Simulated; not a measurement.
# Timings for CH6AlO: PBE, CCSD(T) and more

CH6AlO has 9 atoms, and is taken here with a charge of +1 and with spin multiplicity 1. A run at the CCSD(T)/def2-TZVPP level (188 basis functions) took 29 s, on 2 threads of an Arm Neoverse V2.

Neighbour distances include: Al–C 2.36 Å, C–O 1.36 Å, Al–H 1.55 to 1.56 Å, O–H 0.96 Å. Single points, computed with an electronic-structure code. Settings: def2-TZVPP (188 functions). Hardware for each run: 2 threads of an Arm Neoverse V2.

| Method | Energy (hartree) | Correlation energy (hartree) | HOMO–LUMO gap (eV) | Wall time | Notes |
| --- | --- | --- | --- | --- | --- |
| PBE-D4 | −358.82555 | – | – | 1.5 s |  |
| r²SCAN-D4 | −359.00888 | – | – | 3.5 s |  |
| B3LYP-D4 | −359.13819 | – | – | 2.1 s |  |
| PBE0-D4 | −358.85637 | – | 6.94 | 2.0 s |  |
| ωB97M-V | −359.02688 | – | – | 6.5 s |  |
| CCSD(T) | −358.44604 | −0.54781 | – | 29 s | 7 frozen orbitals |

At the same numerical settings on the same kind of machine, r²SCAN-D4 took about 2.3 times as long as PBE-D4, ωB97M-V about 4.3 times and CCSD(T) about 19 times.

The CCSD(T) run was launched with `dft run in.yaml --threads 2 --pin off --events-out ev --progress --plain --max-ram 4352MiB`.

Each time is the wall time of a single run on a host shared with other jobs, which makes it rough. The program was a development build of December 2026, and later builds may differ in speed. Unless noted, its times include a search for a lower state from other starts. Results belong to these settings; their convergence is not shown here.
